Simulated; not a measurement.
# FeO2: results and run times by method

FeO2 (SMILES [O]=[Fe]=[O]) has 3 atoms, and is taken here as neutral and with spin multiplicity 1. A geometry optimisation at the B2PLYP/def2-TZVPP level (126 basis functions) needed 61 s, on 2 threads of an Intel Xeon Platinum 8488C (Sapphire Rapids). Every run below took under five minutes.

Neighbour distances at the start: Fe–O 1.54 Å. Geometry optimisations, computed with an electronic-structure code. Settings: def2-TZVPP (126 functions). Each run used 2 threads of an Intel Xeon Platinum 8488C (Sapphire Rapids).

| Method | Energy (hartree) | Dipole (D) | Wall time | Notes |
| --- | --- | --- | --- | --- |
| PBE-D4 | −1413.80779 | 2.26 | 16 s |  |
| r²SCAN-D4 | −1414.06042 | 2.73 | 32 s |  |
| B3LYP-D4 | −1414.16208 | 1.77 | 10 s |  |
| B2PLYP | −1413.92900 | – | 61 s | 7 frozen orbitals |

No ratio to PBE-D4 is drawn for r²SCAN-D4, B3LYP-D4 or B2PLYP, because of possibly different numbers of steps.

The B2PLYP run was launched with `dft run input.yaml --threads 2 --pin off --max-ram 5120MiB --backend cpu --events-out ev --progress --plain --runs-dir out`.

Times are wall-clock times, each measured once on a host shared with other jobs, which makes it rough. The program was a development build of December 2026, and later builds may differ in speed. Unless noted, its times include a search for a lower state from other starts. The results hold for the settings shown, and need not be converged.
